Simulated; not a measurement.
# AlSiH4F: results and run times by method

AlSiH4F has 7 atoms, and is taken here as neutral and with spin multiplicity 1. A run at the r²SCAN-D4/def2-SVP level (70 basis functions) took 0.58 s, on 2 threads of an Intel Xeon 6975P-C (Granite Rapids). Every run below took under ten seconds.

Neighbour distances include: Al–Si 2.51 Å, Si–F 1.69 Å, Al–F 2.01 Å, Si–H 1.49 Å. Single points, run with an electronic-structure code. Each run used 2 threads of an Intel Xeon 6975P-C (Granite Rapids).

| Method | Basis | Energy (hartree) | HOMO–LUMO gap (eV) | Wall time | Notes |
| --- | --- | --- | --- | --- | --- |
| r²SCAN-D4 | def2-SVP (70 functions) | −633.77239 | 2.46 | 0.58 s | no search from other starts |
| HF | STO-3G (27 functions) | −624.90768 | – | 0.08 s |  |

No ratio is drawn from the two times, since the runs differ in settings.

The r²SCAN-D4/def2-SVP run was launched with `dft run input.yaml --threads 2 --pin off --max-ram 4350MiB --events-out events.jsonl --progress --plain --runs-dir runs`.

Each time is the wall time of a single run on a shared host, where other jobs can slow it. The times of the program are those of a development build of December 2026. Unless noted, its times include a search for a lower state from other starts. The results hold for the settings shown, and need not be converged.
